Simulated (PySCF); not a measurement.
# How long does B3LYP take for C4H8Si?

C4H8Si (SMILES [SiH3]C12CC1C2) has 13 atoms, and is taken here as neutral and with spin multiplicity 1. An NMR calculation at the B3LYP/pcSseg-2 level (299 basis functions) took 39 s in PySCF, on 1 thread of an Arm Neoverse V1. Every run below took under five minutes.

Neighbour distances: Si–C 1.85 Å, C–C 1.48 to 1.51 Å, Si–H 1.50 Å, C–H 1.09 to 1.10 Å. NMR calculations, computed with PySCF 2.14.0 (with in-house routines). Settings: pcSseg-2 (299 functions); density fitting. Each one ran with 1 thread of an Arm Neoverse V1.
- B97-D: 54 s; mean C shielding 162.0 ppm, mean H shielding 29.20 ppm, HOMO–LUMO gap 6.00 eV
- PBE: 54 s; mean C shielding 161.3 ppm, mean H shielding 28.93 ppm, HOMO–LUMO gap 5.90 eV
- B3LYP: 39 s; mean C shielding 162.6 ppm, mean H shielding 29.21 ppm, HOMO–LUMO gap 7.34 eV
- PBE0: 49 s; mean C shielding 167.6 ppm, mean H shielding 29.04 ppm, HOMO–LUMO gap 7.79 eV
- ωB97X-D: 60 s; mean C shielding 167.9 ppm, mean H shielding 29.16 ppm, HOMO–LUMO gap 11.27 eV

On like hardware and at like settings, PBE0 took about as long as PBE.

Times are wall-clock times, each measured once on a shared host, where other jobs can slow it. The results hold for the settings shown, and need not be converged.
